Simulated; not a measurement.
How long does CCSD(T) take for C3H8N2?

C3H8N2 (SMILES C=NCNC) has 13 atoms, and is taken here as neutral and with spin multiplicity 1. A run at the CCSD(T)/def2-TZVPP level (267 basis functions) finished in 2.3 min, on 4 threads of an AMD EPYC 7B13 (Zen 3). Every run below took under five minutes.

Neighbour distances: C–N 1.26 to 1.46 Å, N–H 1.01 Å, C–H 1.09 to 1.10 Å. Single points, computed with an electronic-structure code. Each run used 4 threads of an AMD EPYC 7B13 (Zen 3).

Method     Basis                       Energy (hartree)  Correlation energy (hartree)  HOMO–LUMO gap (eV)  Dipole (D)  Wall time  Notes
PBE-D4     def2-TZVPP (267 functions)  −228.39828        –                             3.73                0.95        2.1 s      also forces
r²SCAN-D4  def2-TZVPP (267 functions)  −228.54927        –                             4.23                1.03        3.4 s      also forces
PBE0-D4    def2-TZVPP (267 functions)  −228.41806        –                             6.26                –           2.0 s
ωB97M-V    def2-TZVPP (267 functions)  −228.57885        –                             10.82               1.20        7.5 s      also forces
ωB97X-V    def2-TZVPP (267 functions)  −228.61637        –                             11.01               –           5.5 s
B2PLYP     def2-TZVPP (267 functions)  −228.48730        –                             –                   –           4.5 s      5 frozen orbitals
MP2        def2-QZVPP (525 functions)  −228.20369        −0.98529                      –                   –           21 s       5 frozen orbitals
CCSD(T)    def2-TZVPP (267 functions)  −228.21310        −1.00555                      –                   –           2.3 min    5 frozen orbitals

With matching settings and hardware, r²SCAN-D4/def2-TZVPP took about 1.6 times as long as PBE-D4/def2-TZVPP, and ωB97M-V/def2-TZVPP about 3.6 times. No ratio to PBE-D4/def2-TZVPP is drawn for the other higher levels, since the runs differ in settings.

The CCSD(T)/def2-TZVPP run was launched with:
    dft run in.yaml --threads 4 --pin off --events-out ev --progress --plain --max-ram 10444MiB

Times are wall-clock times, each measured once on a shared host, where other jobs can slow it. The program was a development build of December 2026, and later builds may differ in speed. Unless noted, its times include a search for a lower state from other starts. The results hold for the settings shown, and need not be converged.
